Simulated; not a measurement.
# Li5H10 at 3 levels of theory: results, times and hardware

Li5H10 has 15 atoms, and is taken here with a charge of −1 and with spin multiplicity 3, which need not be its ground state. A run at the PBE0-D4/def2-TZVPD level (175 basis functions) finished in 9.5 s, on 4 threads of an Arm Neoverse V2. Every run below took under a minute.

Neighbour distances: Li–Li 2.34 to 2.75 Å, Li–H 1.73 to 1.99 Å, H–H 0.76 to 0.77 Å. No bond of normal length joins Li5H8 and H2, which come within 2.04 Å. Single points, run with an electronic-structure code. Settings: def2-TZVPD (175 functions); unrestricted; no search from other starts. Each one ran with 4 threads of an Arm Neoverse V2.
- PBE-D4 (started from an earlier run): 8.0 s; energy −43.37200 hartree
- r²SCAN-D4 (started from an earlier run): 13 s; energy −43.46991 hartree
- PBE0-D4: 9.5 s; energy −43.38882 hartree

No ratio to PBE-D4 is drawn for r²SCAN-D4 or PBE0-D4, because of different settings or a start from an earlier run. The highest filled level lies above zero in at least one run, where the extra charge is then held only by the finite basis.

The PBE0-D4 run was launched with `dft run in.yaml --threads 4 --pin off --events-out ev --progress --plain --max-ram 3916MiB`.

Each time is the wall time of a single run on a shared host, where other jobs can slow it. The program was a development build of December 2026, and later builds may differ in speed. Results belong to these settings; their convergence is not shown here.
